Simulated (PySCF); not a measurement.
# How long does PBE0 take for C2H9BGeO3?

C2H9BGeO3 (SMILES COB(OC)[O][GeH3]) has 16 atoms, and is taken here as neutral and with spin multiplicity 1. An NMR calculation at the PBE0/pcSseg-1 level (188 basis functions) needed 44 s in PySCF, on 1 thread of an Arm Neoverse N1.

Neighbour distances include: Ge–O 1.80 Å, C–O 1.40 Å, B–O 1.36 to 1.37 Å, Ge–H 1.54 Å. NMR calculations, run with PySCF 2.14.0 (with in-house routines). Settings: pcSseg-1 (188 functions); density fitting. Hardware for each run: 1 thread of an Arm Neoverse N1.

| Method | Mean C shielding (ppm) | Mean H shielding (ppm) | HOMO–LUMO gap (eV) | Wall time | Notes |
| --- | --- | --- | --- | --- | --- |
| CAM-B3LYP | 130.1 | 27.23 | 11.13 | 59 s |  |
| PBE0 | 132.3 | 27.12 | 8.70 | 44 s | continuum solvent, chloroform |

No ratio is drawn from the two times, since the runs differ in settings.

Times are wall-clock times, each measured once on a host shared with other jobs, which makes it rough. The results hold for the settings shown, and need not be converged.
